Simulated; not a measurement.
Timings for CH5CaN: PBE0 and CCSD(T)

CH5CaN (SMILES C[NH][CaH]) has 8 atoms, and is taken here as neutral and with spin multiplicity 1. A run at the CCSD(T)/def2-TZVP level (128 basis functions) needed 68 s, on 1 thread of an AMD EPYC (Zen 3).

Neighbour distances include: Ca–N 2.14 Å, C–N 1.44 Å, Ca–H 2.04 Å, N–H 1.02 Å. Single points, run with an electronic-structure code. Each run used 1 thread of an AMD EPYC (Zen 3).

Method   Basis                       Energy (hartree)  Correlation energy (hartree)  HOMO–LUMO gap (eV)  Dipole (D)  Wall time  Notes
PBE0     def2-TZVPD (155 functions)  −773.16859        –                             3.90                4.68        14 s       also forces
CCSD(T)  def2-TZVP (128 functions)   −772.65110        −0.66160                      –                   –           68 s       7 frozen orbitals

No cost ratio is given, since the runs differ in settings.

The CCSD(T)/def2-TZVP run was launched with:
    dft run input.yaml --threads 1 --pin off --max-ram 2610MiB --events-out events.jsonl --progress --plain --runs-dir runs

Times are wall-clock times, each measured once on a host shared with other jobs, which makes it rough. The program was a development build of December 2026, and later builds may differ in speed. Unless noted, its times include a search for a lower state from other starts. Results belong to these settings; their convergence is not shown here.
